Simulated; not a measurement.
CH5GeInS at 11 levels of theory: results, times and hardware

CH5GeInS (SMILES [CH3][In]1[S][GeH2]1) has 9 atoms, and is taken here as neutral and with spin multiplicity 1. A run at the CCSD(T)/def2-TZVPP level (241 basis functions) took 2.5 min, on 4 threads of an Intel Xeon Platinum 8488C (Sapphire Rapids). Every run below took under five minutes.

Neighbour distances include: In–Ge 2.51 Å, In–S 2.48 Å, In–C 2.13 Å, Ge–S 2.25 Å. Single points, computed with an electronic-structure code. Settings: core potential. Hardware for each run: 4 threads of an Intel Xeon Platinum 8488C (Sapphire Rapids).

Method     Basis                       Energy (hartree)  Correlation energy (hartree)  HOMO–LUMO gap (eV)  Dipole (D)  Wall time  Notes
LDA        def2-TZVPP (241 functions)  −2701.27088       –                             2.87                –           1.1 s
BLYP-D4    def2-TZVPP (241 functions)  −2706.50268       –                             2.85                –           1.6 s
B97M-V     def2-TZVPP (241 functions)  −2706.02284       –                             3.12                –           6.0 s
r²SCAN-D4  def2-TZVPP (241 functions)  −2706.52072       –                             3.32                3.53        3.5 s      also forces
HSE06-D4   def2-TZVPP (241 functions)  −2706.05294       –                             3.78                –           3.1 s
PBE0-D4    def2-TZVPP (241 functions)  −2706.06377       –                             4.52                –           2.7 s
ωB97X-V    def2-TZVPP (241 functions)  −2706.21843       –                             8.29                –           6.5 s
B2PLYP     def2-TZVPP (241 functions)  −2705.75522       –                             –                   –           5.0 s      19 frozen orbitals
MP2        def2-QZVPP (448 functions)  −2704.37072       −1.37414                      –                   –           26 s       19 frozen orbitals
RPA@PBE    def2-TZVPP (241 functions)  −2704.26661       −1.39924                      –                   –           4.8 s      19 frozen orbitals
CCSD(T)    def2-TZVPP (241 functions)  −2703.89743       −0.95684                      –                   –           2.5 min    19 frozen orbitals

At the same numerical settings on the same kind of machine, B2PLYP/def2-TZVPP took about 4.8 times as long as LDA/def2-TZVPP, RPA@PBE/def2-TZVPP about 4.6 times and CCSD(T)/def2-TZVPP about 140 times. No ratio to LDA/def2-TZVPP is drawn for r²SCAN-D4/def2-TZVPP or MP2/def2-QZVPP, since the runs differ in settings.

The CCSD(T)/def2-TZVPP run was launched with:
    dft run in.yaml --threads 4 --pin off --events-out ev --progress --plain --max-ram 10444MiB

Times are wall-clock times, each measured once on a shared host, where other jobs can slow it. The program was a development build of December 2026, and later builds may differ in speed. Unless noted, its times include a search for a lower state from other starts. The results hold for the settings shown, and need not be converged.
